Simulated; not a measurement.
# How long does CCSD(T) take for CH6BGa?

CH6BGa has 9 atoms, and is taken here with a charge of +1 and with spin multiplicity 2. A run at the CCSD(T)/def2-TZVPP level (194 basis functions) took 5.0 s, on one NVIDIA H100 GPU and 2 threads of an AMD EPYC 7R13 (Zen 3). Every run below took under a minute.

Neighbour distances include: Ga–C 1.98 Å, Ga–B 2.07 Å, Ga–H 1.58 Å, C–H 1.09 Å. Single points, run with an electronic-structure code. Settings: unrestricted.

| Method | Basis | Energy (hartree) | Correlation energy (hartree) | Wall time | Hardware | Notes |
| --- | --- | --- | --- | --- | --- | --- |
| PBE-D4 | def2-TZVPP (194 functions) | −1990.64763 | – | 5.0 s | 2 threads, AMD EPYC 7R13 (Zen 3) |  |
| r²SCAN-D4 | def2-TZVPP (194 functions) | −1990.98847 | – | 10 s | 2 threads, AMD EPYC 7R13 (Zen 3) |  |
| B3LYP-D4 | def2-TZVPP (194 functions) | −1991.11438 | – | 7.5 s | 2 threads, AMD EPYC 7R13 (Zen 3) |  |
| PBE0-D4 | def2-TZVPP (194 functions) | −1990.69989 | – | 7.0 s | 2 threads, AMD EPYC 7R13 (Zen 3) |  |
| ωB97M-V | def2-TZVPP (194 functions) | −1990.87810 | – | 34 s | 2 threads, AMD EPYC 7R13 (Zen 3) |  |
| B2PLYP | def2-TZVPP (194 functions) | −1990.60356 | – | 15 s | 2 threads, AMD EPYC 7R13 (Zen 3) | 11 frozen orbitals |
| MP2 | def2-QZVPP (383 functions) | −1989.73520 | −0.74513 | 7.0 s | 1 × NVIDIA H100 + 2 threads, AMD EPYC 7R13 (Zen 3) | 11 frozen orbitals |
| CCSD(T) | def2-TZVPP (194 functions) | −1989.48398 | −0.53792 | 5.0 s | 1 × NVIDIA H100 + 2 threads, AMD EPYC 7R13 (Zen 3) | 11 frozen orbitals |

No ratio to PBE-D4/def2-TZVPP is drawn for the higher levels, because of different hardware or settings or searches for a lower state.

The CCSD(T)/def2-TZVPP run was launched with `dft run in.yaml --threads 2 --pin off --events-out ev --progress --plain --max-ram 20480MiB --backend cuda --devices 0, --max-vram 18GiB`.

Times are wall-clock times, each measured once on a host shared with other jobs, which makes it rough. Other jobs may have used the GPU too. The program was a development build of December 2026, and later builds may differ in speed. Unless noted, its times include a search for a lower state from other starts. Results belong to these settings; their convergence is not shown here.
